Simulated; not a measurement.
# The cost of calculations on C4H3ClOSe

C4H3ClOSe (SMILES Oc1[se]ccc1Cl) has 10 atoms, and is taken here as neutral and with spin multiplicity 1. A run at the CCSD(T)/def2-SVP level (135 basis functions) needed 34 s, on 2 threads of an Intel Xeon at 2.7 GHz.

Neighbour distances include: C–Se 1.88 to 1.90 Å, C–Cl 1.74 Å, C–O 1.35 Å, C–C 1.36 to 1.44 Å. Single points, computed with an electronic-structure code. Each one ran with 2 threads of an Intel Xeon at 2.7 GHz.

| Method | Basis | Energy (hartree) | Correlation energy (hartree) | Wall time | Notes |
| --- | --- | --- | --- | --- | --- |
| MP2 | def2-TZVPP (287 functions) | −3088.80671 | −1.32977 | 19 s | 19 frozen orbitals |
| CCSD(T) | def2-SVP (135 functions) | −3087.89876 | −1.14547 | 34 s | 19 frozen orbitals |

No cost ratio is given, since the runs differ in settings.

Another geometry was used too. Neighbour distances include: C–Se 1.86 to 1.88 Å, C–Cl 1.72 Å, C–O 1.35 Å, C–C 1.35 to 1.42 Å. Single point, computed with an electronic-structure code. Settings: def2-SVP (135 functions); no search from other starts. r²SCAN-D4 took 2.6 s on 2 threads of an Intel Xeon at 2.7 GHz. Result: energy −3090.41026 hartree, HOMO–LUMO gap 4.04 eV.

The CCSD(T)/def2-SVP run was launched with `dft run input.yaml --threads 2 --pin off --max-ram 5220MiB --events-out events.jsonl --progress --plain --runs-dir runs`.

Each time is the wall time of a single run on a shared host, where other jobs can slow it. The program was a development build of December 2026, and later builds may differ in speed. Unless noted, its times include a search for a lower state from other starts. Results belong to these settings; their convergence is not shown here.
